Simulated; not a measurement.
# How long does r²SCAN take for C3H8BBr?

C3H8BBr (SMILES CC(C)BBr) has 13 atoms, and is taken here as neutral and with spin multiplicity 1. A run at the r²SCAN-D4/def2-SVP level (128 basis functions) needed 4.5 s, on 2 threads of an Intel Xeon at 2.5 GHz (Skylake/Cascade Lake). Every run below took under ten seconds.

Neighbour distances include: B–Br 1.86 Å, C–C 1.53 to 1.54 Å, B–C 1.58 Å, C–H 1.09 to 1.10 Å. Single points, computed with an electronic-structure code. Each run used 2 threads of an Intel Xeon at 2.5 GHz (Skylake/Cascade Lake).
- r²SCAN-D4 (def2-SVP, 128 functions; no search from other starts): 4.5 s; energy −2717.64905 hartree
- HF (STO-3G, 46 functions): 0.92 s; energy −2685.96722 hartree

No cost ratio is given, since the runs differ in settings.

The r²SCAN-D4/def2-SVP run was launched with `dft run input.yaml --threads 2 --pin off --max-ram 4350MiB --events-out events.jsonl --progress --plain --runs-dir runs`.

Times are wall-clock times, each measured once on a host shared with other jobs, which makes it rough. The times of the program are those of a development build of December 2026. Unless noted, its times include a search for a lower state from other starts. Results belong to these settings; their convergence is not shown here.
